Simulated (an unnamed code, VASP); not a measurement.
# NaB: results and run times by method

The system is a crystal of composition NaB. A run at the r²SCAN level (4 atoms, 12×12×6 k mesh) took 3.9 min in VASP, with 1 MPI rank on an Intel Xeon.

Starting cell: 4 atoms, space group Cmcm, edges of 4.855, 4.855 and 3.418 Å, angles of 90°, 90° and 138.5°, 13.35 Å³ per atom. Relaxation of cell and atoms, computed with the unnamed code. Settings: plane waves to 420 eV with PAW; a 6×6×6 k mesh; no spin polarisation; PBE. Result: relaxed volume 15.17 Å³/atom, no gap.

Another cell: 4 atoms, space group P6_3/mmc, edges of 4.560, 4.560 and 5.275 Å, angles of 90°, 90° and 120°, 23.75 Å³ per atom. Single point with forces and stress, computed with VASP 6.6.1. Settings: plane waves to 550 eV with PAW (B, Na_pv); a 12×12×6 k mesh; no spin polarisation. r²SCAN took 3.9 min with 1 MPI rank on an Intel Xeon. Result: no gap, pressure 0.0 GPa.

The time of r²SCAN includes a first step with PBE, which took 47 s.

Each step of the r²SCAN run was launched with `mpirun -np 1 vasp_std > vasp.out`.

Times are wall-clock times, each measured once on a shared host, where other jobs can slow it. Results belong to these settings; their convergence is not shown here.
